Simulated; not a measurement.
# The cost of calculations on C5H11FSi

C5H11FSi (SMILES C=CC[SiH](F)CC) has 18 atoms, and is taken here as neutral and with spin multiplicity 1. A run at the CCSD(T)/def2-SVP level (157 basis functions) needed 47 s, on 4 threads of an Arm Neoverse V1. Every run below took under a minute.

Neighbour distances include: Si–F 1.65 Å, Si–C 1.88 to 1.90 Å, C–C 1.35 to 1.54 Å, Si–H 1.51 Å. Single points, run with an electronic-structure code. Each one ran with 4 threads of an Arm Neoverse V1.

| Method | Basis | Energy (hartree) | Correlation energy (hartree) | Wall time | Notes |
| --- | --- | --- | --- | --- | --- |
| MP2 | def2-TZVPP (382 functions) | −585.52946 | −1.22494 | 11 s | 11 frozen orbitals |
| CCSD(T) | def2-SVP (157 functions) | −584.94841 | −1.09174 | 47 s | 11 frozen orbitals |

No ratio is drawn from the two times, since the runs differ in settings.

Another geometry was used too. Neighbour distances include: Si–F 1.62 Å, Si–C 1.90 to 1.91 Å, C–C 1.32 to 1.53 Å, Si–H 1.46 Å. Single point, computed with an electronic-structure code. Settings: def2-SVP (157 functions); no search from other starts. r²SCAN-D4 took 2.1 s on 4 threads of an Arm Neoverse V1. Result: energy −586.02912 hartree.

The CCSD(T)/def2-SVP run was launched with `dft run input.yaml --threads 4 --pin off --max-ram 7830MiB --events-out events.jsonl --progress --plain --runs-dir runs`.

Times are wall-clock times, each measured once on a host shared with other jobs, which makes it rough. The times of the program are those of a development build of December 2026. Unless noted, its times include a search for a lower state from other starts. The results hold for the settings shown, and need not be converged.
